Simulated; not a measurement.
# Ti7O16: results and run times by method

The system is a supercell of composition Ti7O16 with a charge of −2 per cell. A run at the HSE06 level (23 atoms, 1×1×1 shifted k mesh) finished in 24 s, on 8 threads of an Arm Neoverse V2, building on an earlier run. Every run below took under a minute.

Cell: 23 atoms, edges of 7.597, 7.597 and 5.545 Å, angles of 110°, 110° and 90°, 12.17 Å³ per atom. Single points with forces, computed with an electronic-structure code. Settings: a 1×1×1 shifted k mesh; no spin polarisation. Each run used 8 threads of an Arm Neoverse V2.

| Method | Basis | Gap (eV) | Largest force (eV/Å) | Wall time | Notes |
| --- | --- | --- | --- | --- | --- |
| PBE | PAW (an earlier set), 550 eV | 0.07 | 0.013 | 2.8 s |  |
| r²SCAN | PAW (an earlier set), 500 eV | 0.08 | 0.303 | 3.6 s |  |
| HSE06 | PAW (an earlier set), 420 eV | 0.74 | 0.779 | 24 s | started from an earlier run; also populations and analysis of states |

No ratio to PBE is drawn for r²SCAN or HSE06, since the runs differ in settings. At one k point in this cell, the results of HSE06 may be off.

The HSE06 run was launched with `dft run input.yaml --threads 8 --pin off --max-ram 19783MiB --backend cpu --events-out ev --progress --plain --runs-dir out`.

Times are wall-clock times, each measured once on a host shared with other jobs, which makes it rough. The times of the program are those of a development build of December 2026. Gaps lie between the cell's highest filled and lowest empty level on the k mesh. The 1×1×1 mesh is coarse, and a denser one would cost more. Results belong to these settings; their convergence is not shown here.
